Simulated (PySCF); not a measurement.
# C8H9N: results and run times by method

C8H9N (SMILES NC1=CC2C=CC3C1C23) has 18 atoms, and is taken here as neutral and with spin multiplicity 1. An NMR calculation at the PBE0/pcSseg-1 level (198 basis functions) took 31 s in PySCF, on 1 thread of an Intel Xeon Platinum 8488C (Sapphire Rapids). Every run below took under a minute.

Neighbour distances: C–N 1.38 Å, C–C 1.33 to 1.55 Å, N–H 1.01 Å, C–H 1.08 to 1.09 Å. NMR calculations, run with PySCF 2.14.0 (with in-house routines). Settings: pcSseg-1 (198 functions); density fitting. Each run used 1 thread of an Intel Xeon Platinum 8488C (Sapphire Rapids).
- OPBE: 49 s; mean C shielding 104.8 ppm, mean H shielding 28.07 ppm, HOMO–LUMO gap 4.05 eV
- PBE0: 31 s; mean C shielding 100.0 ppm, mean H shielding 28.15 ppm, HOMO–LUMO gap 5.97 eV

On like hardware and at like settings, PBE0 took about 0.64 times as long as OPBE. A ratio under one can come from fewer iterations or a quieter host.

Each time is the wall time of a single run on a shared host, where other jobs can slow it. The results hold for the settings shown, and need not be converged.
